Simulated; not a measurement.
# C7H8S at 3 levels of theory: results, times and hardware

C7H8S (SMILES C=Cc1ccsc1C) has 16 atoms, and is taken here as neutral and with spin multiplicity 1. A run at the CCSD(T)/def2-SVP level (156 basis functions) finished in 1.9 min, on 2 threads of an Intel Xeon at 2.5 GHz (Skylake/Cascade Lake).

Neighbour distances: C–S 1.73 to 1.74 Å, C–C 1.34 to 1.50 Å, C–H 1.09 to 1.10 Å. Single points, run with an electronic-structure code. Each run used 2 threads of an Intel Xeon at 2.5 GHz (Skylake/Cascade Lake).

| Method | Basis | Energy (hartree) | Correlation energy (hartree) | Wall time | Notes |
| --- | --- | --- | --- | --- | --- |
| MP2 | def2-TZVPP (371 functions) | −668.64642 | −1.30761 | 63 s | 12 frozen orbitals |
| CCSD(T) | def2-SVP (156 functions) | −668.08005 | −1.17629 | 1.9 min | 12 frozen orbitals |

No ratio is drawn from the two times, since the runs differ in settings.

Another geometry was used too. Neighbour distances: C–S 1.72 to 1.73 Å, C–C 1.33 to 1.49 Å, C–H 1.07 to 1.09 Å. Single point, run with an electronic-structure code. Settings: def2-SVP (156 functions); no search from other starts. r²SCAN-D4 took 6.9 s on 2 threads of an Intel Xeon at 2.5 GHz (Skylake/Cascade Lake). Result: energy −669.21472 hartree, HOMO–LUMO gap 4.05 eV.

The CCSD(T)/def2-SVP run was launched with `dft run input.yaml --threads 2 --pin off --max-ram 5220MiB --events-out events.jsonl --progress --plain --runs-dir runs`.

Times are wall-clock times, each measured once on a shared host, where other jobs can slow it. The times of the program are those of a development build of December 2026. Unless noted, its times include a search for a lower state from other starts. Results belong to these settings; their convergence is not shown here.
